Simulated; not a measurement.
# How long does CCSD(T) take for C6H5CuF3N?

C6H5CuF3N has 16 atoms, and is taken here as neutral and with spin multiplicity 1. A run at the CCSD(T)/def2-TZVPP level (444 basis functions) took 96 s, on one NVIDIA H100 GPU and 2 threads of an AMD EPYC 7R13 (Zen 3), building on an earlier run. Every run below took under five minutes.

Neighbour distances include: Cu–N 1.92 Å, Cu–C 1.93 Å, C–F 1.38 Å, C–N 1.36 Å. Single points, run with an electronic-structure code. Settings: no search from other starts.

| Method | Basis | Energy (hartree) | Correlation energy (hartree) | HOMO–LUMO gap (eV) | Dipole (D) | Wall time | Hardware | Notes |
| --- | --- | --- | --- | --- | --- | --- | --- | --- |
| PBE-D4 | def2-TZVP (385 functions) | −2225.87083 | – | 1.78 | – | 4.3 s | 1 × NVIDIA H100 + 2 threads, AMD EPYC 7R13 (Zen 3) | started from an earlier run |
| r²SCAN-D4 | def2-TZVP (385 functions) | −2226.43797 | – | 1.99 | 10.75 | 5.5 s | 1 × NVIDIA H100 + 2 threads, AMD EPYC 7R13 (Zen 3) | started from an earlier run; also forces |
| HF | 6-31G (127 functions) | −2221.34526 | – | 10.29 | – | 2.5 s | 2 threads, AMD EPYC 7R13 (Zen 3) |  |
| CAM-B3LYP-D4 | def2-TZVP (385 functions) | −2226.62575 | – | 6.31 | – | 5.0 s | 1 × NVIDIA H100 + 2 threads, AMD EPYC 7R13 (Zen 3) | started from an earlier run |
| r²SCAN0-D4 | def2-TZVP (385 functions) | −2226.29630 | – | 3.94 | – | 3.4 s | 1 × NVIDIA H100 + 2 threads, AMD EPYC 7R13 (Zen 3) | started from an earlier run |
| ωB97X-V | def2-TZVP (385 functions) | −2226.37671 | – | 8.22 | – | 4.1 s | 1 × NVIDIA H100 + 2 threads, AMD EPYC 7R13 (Zen 3) | started from an earlier run |
| MP2 | def2-TZVP (385 functions) | −2224.39228 | −2.33788 | – | – | 2.5 s | 1 × NVIDIA H100 + 2 threads, AMD EPYC 7R13 (Zen 3) | 19 frozen orbitals; started from an earlier run |
| RPA@PBE | def2-TZVP (385 functions) | −2225.32033 | −3.42854 | – | – | 4.2 s | 1 × NVIDIA H100 + 2 threads, AMD EPYC 7R13 (Zen 3) | 19 frozen orbitals; started from an earlier run |
| CCSD(T) | def2-TZVPP (444 functions) | −2224.53532 | −2.47824 | – | – | 96 s | 1 × NVIDIA H100 + 2 threads, AMD EPYC 7R13 (Zen 3) | 19 frozen orbitals; started from an earlier run |

No ratio to PBE-D4/def2-TZVP is drawn for the higher levels, because of different settings or a start from an earlier run.

The CCSD(T)/def2-TZVPP run was launched with `dft run in.yaml --threads 2 --pin off --events-out ev --progress --plain --max-ram 22528MiB --backend cuda --devices 0, --max-vram 18GiB`.

Times are wall-clock times, each measured once on a shared host, where other jobs can slow it. Other jobs may have used the GPU too. The times of the program are those of a development build of December 2026. Results belong to these settings; their convergence is not shown here.
